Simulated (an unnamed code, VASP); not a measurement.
Si23O47Cl at 3 levels of theory: results, times and hardware

The system is a supercell of composition Si23O47Cl with a charge of −3 per cell. A run at the HSE06 level (71 atoms, 1×1×1 k mesh) finished in 7.6 s in the unnamed code, on one NVIDIA H100 GPU and 4 threads of an AMD EPYC 7R13 (Zen 3), building on an earlier run.

Cell: 71 atoms, edges of 10.042, 10.042 and 11.019 Å, angles of 90°, 90° and 120°, 13.55 Å³ per atom. Single points with forces, computed with the unnamed code. Settings: a 1×1×1 k mesh; no spin polarisation. Hardware for each run: one NVIDIA H100 GPU and 4 threads of an AMD EPYC 7R13 (Zen 3).

Method  Basis                         Gap (eV)  Largest force (eV/Å)  Wall time  Notes
PBE     PAW (an earlier set), 420 eV  3.19      0.029                 2.1 s      started from an earlier run
r²SCAN  PAW (an earlier set), 500 eV  3.72      0.608                 3.8 s
HSE06   PAW (an earlier set), 420 eV  4.83      0.835                 7.6 s      started from an earlier run; also populations and analysis of states

No ratio to PBE is drawn for r²SCAN or HSE06, since the runs differ in settings. From PBE to HSE06 the gap goes from 3.19 to 4.83 eV.

The cell is the same as above. Single points with forces and stress, run with VASP 6.6.1. Settings: a 1×1×1 k mesh; no spin polarisation.

Method  Basis                    Largest force (eV/Å)  Hardware                                               Notes
PBE     PAW (Cl, O, Si), 520 eV  0.181                 1 MPI rank, Intel Xeon Platinum 8259CL (Cascade Lake)
r²SCAN  PAW (Cl, O, Si), 580 eV  0.451                 1 MPI rank, AMD EPYC 7R13 (Zen 3)                      also fields on a grid
HSE06   PAW (Cl, O, Si), 520 eV  0.689                 1 × NVIDIA H100 + 4 MPI ranks, AMD EPYC 7R13 (Zen 3)   PRECFOCK = Fast

r²SCAN and HSE06 include a first step with PBE.

Each step of the HSE06 (VASP) run was launched with:
    mpirun -np 4 vasp_gam > vasp.out

Times are wall-clock times, each measured once on a shared host, where other jobs can slow it. Other jobs may have used the GPU too. The unnamed code was a development build of December 2026, and later builds may differ in speed. Gaps lie between the cell's highest filled and lowest empty level on the k mesh. The 1×1×1 mesh is coarse, and a denser one would cost more. The results hold for the settings shown, and need not be converged.
